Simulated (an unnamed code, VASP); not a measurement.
# The cost of calculations on SbAsSe4

The system is a crystal of composition SbAsSe4. A relaxation of cell and atoms at the r²SCAN+rVV10 level (6 atoms, 6×6×6 k mesh) needed 2.3 h in VASP, with 1 MPI rank on an Intel Xeon (Emerald Rapids).

Starting cell: 6 atoms, space group I-4, edges of 5.939 Å, angles of 113.8°, 113.8° and 101.1°, 26.45 Å³ per atom. Relaxation of cell and atoms, run with VASP 6.6.1. Settings: plane waves to 550 eV with PAW (As, Sb, Se); a 6×6×6 k mesh; no spin polarisation. r²SCAN+rVV10 took 2.3 h with 1 MPI rank on an Intel Xeon (Emerald Rapids). Result: relaxed volume 28.28 Å³/atom, no gap.

The time of r²SCAN+rVV10 includes a first relaxation with PBE, which took 21 min.

Starting cell: 6 atoms, space group P1, edges of 5.878, 5.943 and 5.935 Å, angles of 113.8°, 113.6° and 100.8°, 26.31 Å³ per atom. Relaxation of cell and atoms, computed with the unnamed code. Settings: plane waves to 420 eV with PAW; a 4×4×4 k mesh; no spin polarisation; PBEsol. Result: relaxed volume 26.49 Å³/atom, no gap.

Each step of the r²SCAN+rVV10 run was launched with `mpirun -np 1 vasp_std > vasp.out`.

Each time is the wall time of a single run on a shared host, where other jobs can slow it. The unnamed code was a development build of December 2026. Results belong to these settings; their convergence is not shown here.
